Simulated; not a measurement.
# CH8ClNSi at 12 levels of theory: results, times and hardware

CH8ClNSi has 12 atoms, and is taken here as neutral and with spin multiplicity 1. A run at the CCSD(T)/def2-TZVPP level (258 basis functions) took 1.9 min, on 4 threads of an Arm Neoverse V2. Every run below took under five minutes.

Neighbour distances include: Si–Cl 2.10 Å, Si–C 1.86 Å, Si–H 1.48 Å, N–H 1.01 Å. No bond of normal length joins CH5ClSi and NH3, which come within 2.70 Å. The geometry need not be a minimum. Single points, run with an electronic-structure code. Each one ran with 4 threads of an Arm Neoverse V2.

| Method | Basis | Energy (hartree) | Correlation energy (hartree) | HOMO–LUMO gap (eV) | Wall time | Notes |
| --- | --- | --- | --- | --- | --- | --- |
| LDA | def2-TZVPP (258 functions) | −843.95932 | – | – | 1.1 s |  |
| PBE-D4 | def2-TZVPP (258 functions) | −847.02384 | – | – | 1.8 s |  |
| B97M-V | def2-TZVPP (258 functions) | −847.29106 | – | – | 7.5 s |  |
| r²SCAN-D4 | def2-TZVPP (258 functions) | −847.37755 | – | – | 3.6 s |  |
| HF | STO-3G (36 functions) | −836.03139 | – | – | 0.10 s |  |
| B3LYP-D4 | def2-TZVPP (258 functions) | −847.55133 | – | – | 2.4 s |  |
| PBE0-D4 | def2-TZVPP (258 functions) | −847.10622 | – | 8.37 | 2.6 s |  |
| ωB97M-V | def2-TZVPP (258 functions) | −847.38695 | – | – | 7.5 s |  |
| PBE-QIDH | def2-TZVPP (258 functions) | −846.92273 | – | – | 4.6 s | 12 frozen orbitals |
| MP2 | def2-QZVPP (494 functions) | −846.35742 | −0.79559 | – | 18 s | 12 frozen orbitals |
| RPA@PBE | def2-TZVPP (258 functions) | −846.75293 | −1.26542 | – | 4.4 s | 12 frozen orbitals |
| CCSD(T) | def2-TZVPP (258 functions) | −846.36042 | −0.82526 | – | 1.9 min | 12 frozen orbitals |

On like hardware and at like settings, PBE-QIDH/def2-TZVPP took about 2.6 times as long as PBE-D4/def2-TZVPP, RPA@PBE/def2-TZVPP about 2.5 times and CCSD(T)/def2-TZVPP about 63 times. No ratio to PBE-D4/def2-TZVPP is drawn for MP2/def2-QZVPP, since the runs differ in settings.

The CCSD(T)/def2-TZVPP run was launched with `dft run in.yaml --threads 4 --pin off --events-out ev --progress --plain --max-ram 9574MiB`.

Times are wall-clock times, each measured once on a shared host, where other jobs can slow it. The program was a development build of December 2026, and later builds may differ in speed. Unless noted, its times include a search for a lower state from other starts. The results hold for the settings shown, and need not be converged.
